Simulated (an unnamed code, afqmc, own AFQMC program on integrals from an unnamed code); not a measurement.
The cost of calculations on B2H

B2H has 3 atoms, and is taken here as neutral and with spin multiplicity 4, which need not be its ground state. A run at the CCSDT(Q)/cc-pVTZ level (74 basis functions) finished in 62 s in the unnamed code, on 1 thread of an Intel Xeon 6975P-C (Granite Rapids).

Neighbour distances: B–B 1.52 Å, B–H 1.18 Å. The geometry need not be a minimum. Single points, run with the unnamed code.

Method         Basis                       Energy (hartree)  Correlation energy (hartree)  Wall time  Hardware                                            Notes
PBE            cc-pVTZ (74 functions)      −50.01890         –                             0.54 s     1 thread, Intel Xeon 6975P-C (Granite Rapids)       unrestricted
r²SCAN         cc-pVTZ (74 functions)      −50.07826         –                             1.1 s      1 thread, Intel Xeon 6975P-C (Granite Rapids)       unrestricted
HF             cc-pVTZ (74 functions)      −49.80762         –                             0.24 s     1 thread, Intel Xeon 6975P-C (Granite Rapids)       unrestricted
B3LYP          cc-pVTZ (74 functions)      −50.11246         –                             0.63 s     1 thread, Intel Xeon 6975P-C (Granite Rapids)       unrestricted
PBE0           cc-pVTZ (74 functions)      −50.03288         –                             0.82 s     1 thread, Intel Xeon 6975P-C (Granite Rapids)       unrestricted
ωB97M-V        cc-pVTZ (74 functions)      −50.07567         –                             1.9 s      1 thread, Intel Xeon 6975P-C (Granite Rapids)       unrestricted
B2PLYP         cc-pVTZ (74 functions)      −50.04805         –                             0.75 s     1 thread, Intel Xeon 6975P-C (Granite Rapids)       2 frozen orbitals; unrestricted
MP2            6-31G (20 functions)        −49.84271         −0.06370                      0.15 s     1 thread, Arm Neoverse V2                           2 frozen orbitals; unrestricted; also forces
RPA@PBE        cc-pVTZ (74 functions)      −50.07400         −0.27866                      0.78 s     1 thread, Intel Xeon 6975P-C (Granite Rapids)       2 frozen orbitals; unrestricted
MRCISD+Q(5,5)  6-31G (20 functions)        −49.86520         –                             0.84 s     1 thread, Arm Neoverse V1                           frozen core; restricted open-shell
CCSD(T)        cc-pVTZ (74 functions)      −49.96271         −0.15509                      1.9 s      1 thread, Intel Xeon 6975P-C (Granite Rapids)       2 frozen orbitals; unrestricted
CCSD(T)        def2-QZVPP (144 functions)  −49.97248         −0.16185                      4.6 s      4 threads, Arm Neoverse V1                          2 frozen orbitals; unrestricted
CCSDT          def2-SVP (33 functions)     −49.88333         −0.13114                      15 s       1 thread, Arm Neoverse V1                           2 frozen orbitals; unrestricted; also forces
CCSDT(Q)       cc-pVTZ (74 functions)      −49.96410         −0.15648                      62 s       1 thread, Intel Xeon 6975P-C (Granite Rapids)       2 frozen orbitals; unrestricted
CCSDTQ         cc-pVDZ (33 functions)      −49.92901         −0.13129                      20 s       1 × NVIDIA H100 + 2 threads, AMD EPYC 7R13 (Zen 3)  2 frozen orbitals; unrestricted
full CI        cc-pVDZ (33 functions)      −49.92900         –                             58 s       1 × NVIDIA H100 + 2 threads, AMD EPYC 7R13 (Zen 3)  2 frozen orbitals; restricted open-shell

No ratio to PBE/cc-pVTZ is drawn for the higher levels, because of different hardware or settings or searches for a lower state. CCSDT(Q)/cc-pVTZ lies 1.39 millihartree below CCSD(T)/cc-pVTZ.

The geometry is the same as above. Single points, computed with afqmc (an in-house AFQMC program). Settings: unrestricted; 7 correlated electrons; integrals made beforehand.

Method    Basis                   Energy (hartree)  Hardware                                            Notes
AFQMC/HF  6-31G (20 functions)    −49.86233         1 × NVIDIA H100 + 2 threads, AMD EPYC 7R13 (Zen 3)  phaseless, with the HF trial state; statistical error 0.63 millihartree
AFQMC/HF  cc-pVDZ (33 functions)  −49.92857         1 thread, Arm Neoverse V1                           phaseless, with the HF trial state; statistical error 1.34 millihartree

The CCSDT(Q)/cc-pVTZ run was launched with:
    dft run in.yaml --threads 1 --pin off --events-out ev --progress --plain --max-ram 2393MiB

Times are wall-clock times, each measured once on a shared host, where other jobs can slow it. Other jobs may have used the GPU too. The unnamed code was a development build of December 2026, and later builds may differ in speed. Unless noted, its times include a search for a lower state from other starts. Results belong to these settings; their convergence is not shown here.
